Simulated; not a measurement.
# C4H9FGeSi at 2 levels of theory: results, times and hardware

C4H9FGeSi (SMILES C#CC[CH2][GeH2][SiH2]F) has 16 atoms, and is taken here as neutral and with spin multiplicity 1. A run at the r²SCAN-D4/def2-SVP level (165 basis functions) finished in 2.5 s, on 4 threads of an Arm Neoverse V2.

Neighbour distances include: Ge–Si 2.33 Å, Ge–C 1.99 Å, Si–F 1.61 Å, C–C 1.20 to 1.53 Å. Single points, run with an electronic-structure code. Each one ran with 4 threads of an Arm Neoverse V2.
- r²SCAN-D4 (def2-SVP, 165 functions; no search from other starts): 2.5 s; energy −2623.43543 hartree
- HF (STO-3G, 61 functions): 0.26 s; energy −2590.22656 hartree

No cost ratio is given, since the runs differ in settings.

The r²SCAN-D4/def2-SVP run was launched with `dft run input.yaml --threads 4 --pin off --max-ram 7830MiB --events-out events.jsonl --progress --plain --runs-dir runs`.

Each time is the wall time of a single run on a shared host, where other jobs can slow it. The times of the program are those of a development build of December 2026. Unless noted, its times include a search for a lower state from other starts. The results hold for the settings shown, and need not be converged.
